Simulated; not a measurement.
# The cost of calculations on C2H3BrLi

C2H3BrLi (SMILES [LiH-][CH]=CBr) has 7 atoms, and is taken here with a charge of −1 and with spin multiplicity 1. A run at the CCSD(T)/def2-SVPD level (117 basis functions) needed 12 s, on 2 threads of an Arm Neoverse V2.

Neighbour distances include: C–Br 2.10 Å, C–C 1.30 Å, Li–C 2.09 Å, C–H 1.09 to 1.10 Å. Single points, run with an electronic-structure code. Each one ran with 2 threads of an Arm Neoverse V2.
- MP2 (def2-TZVPPD, 204 functions; 11 frozen orbitals): 3.0 s; energy −2658.00959 hartree, correlation energy −0.67383 hartree
- CCSD(T) (def2-SVPD, 117 functions; 11 frozen orbitals): 12 s; energy −2657.53614 hartree, correlation energy −0.60464 hartree

No cost ratio is given, since the runs differ in settings.

The CCSD(T)/def2-SVPD run was launched with `dft run input.yaml --threads 2 --pin off --max-ram 4350MiB --events-out events.jsonl --progress --plain --runs-dir runs`.

Times are wall-clock times, each measured once on a shared host, where other jobs can slow it. The times of the program are those of a development build of December 2026. Unless noted, its times include a search for a lower state from other starts. The results hold for the settings shown, and need not be converged.
